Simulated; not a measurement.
# What HF and r²SCAN cost for C2H8MoN2O

C2H8MoN2O has 14 atoms, and is taken here as neutral and with spin multiplicity 3, which need not be its ground state. A run at the r²SCAN-D4/def2-SVP level (141 basis functions) finished in 14 s, on 2 threads of an Intel Xeon at 2.5 GHz (Skylake/Cascade Lake). Every run below took under a minute.

Neighbour distances include: Mo–O 1.65 Å, Mo–N 1.76 Å, Mo–C 1.96 to 2.15 Å, N–H 1.01 to 1.02 Å. No bond of normal length joins C2H5MoNO and NH3, which come within 2.47 Å. Single points, computed with an electronic-structure code. Settings: unrestricted. Each run used 2 threads of an Intel Xeon at 2.5 GHz (Skylake/Cascade Lake).

| Method | Basis | Energy (hartree) | Wall time | Notes |
| --- | --- | --- | --- | --- |
| r²SCAN-D4 | def2-SVP (141 functions) | −333.57179 | 14 s | no search from other starts; core potential |
| HF | STO-3G (60 functions) | −4196.67445 | 44 s |  |

No cost ratio is given, since the runs differ in settings. ⟨S²⟩ of the unrestricted determinant reaches 2.97, against 2.00 for a pure spin state.

The r²SCAN-D4/def2-SVP run was launched with `dft run input.yaml --threads 2 --pin off --max-ram 6090MiB --events-out events.jsonl --progress --plain --runs-dir runs`.

Times are wall-clock times, each measured once on a shared host, where other jobs can slow it. The program was a development build of December 2026, and later builds may differ in speed. Unless noted, its times include a search for a lower state from other starts. The results hold for the settings shown, and need not be converged.
